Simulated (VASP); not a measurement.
What PBEsol and r²SCAN cost for NdTeF

The system is a crystal of composition NdTeF. A run at the r²SCAN+U level (6 atoms, 5×5×3 k mesh) finished in 19 min in VASP, with 1 MPI rank on an AMD EPYC (Zen 5).

Cell: 6 atoms, space group P4/nmm, edges of 4.212, 4.212 and 7.661 Å, angles of 90°, 22.66 Å³ per atom. Single points with forces and stress, computed with VASP 6.6.1. Settings: a 5×5×3 k mesh. Hardware for each run: 1 MPI rank on an AMD EPYC (Zen 5).

Method    Basis                    Gap (eV)  Pressure (GPa)  Largest force (eV/Å)  Net moment (μB)  Wall time  Notes
PBEsol+U  PAW (F, Nd, Te), 600 eV  none      −3.5            0.414                 –                2.4 min    U = 3 eV on Nd; no spin polarisation
r²SCAN+U  PAW (F, Nd, Te), 800 eV  none      −0.2            0.337                 0.16             19 min     U = 3 eV on Nd; spin-polarised; also populations

No cost ratio is given, since the runs differ in settings. The time of r²SCAN+U includes a first step with PBE, which took 7.3 min.

Each step of the r²SCAN+U run was launched with:
    mpirun -np 1 vasp_std > vasp.out

Times are wall-clock times, each measured once on a shared host, where other jobs can slow it. Some runs may not have reached the lowest state. Results belong to these settings; their convergence is not shown here.
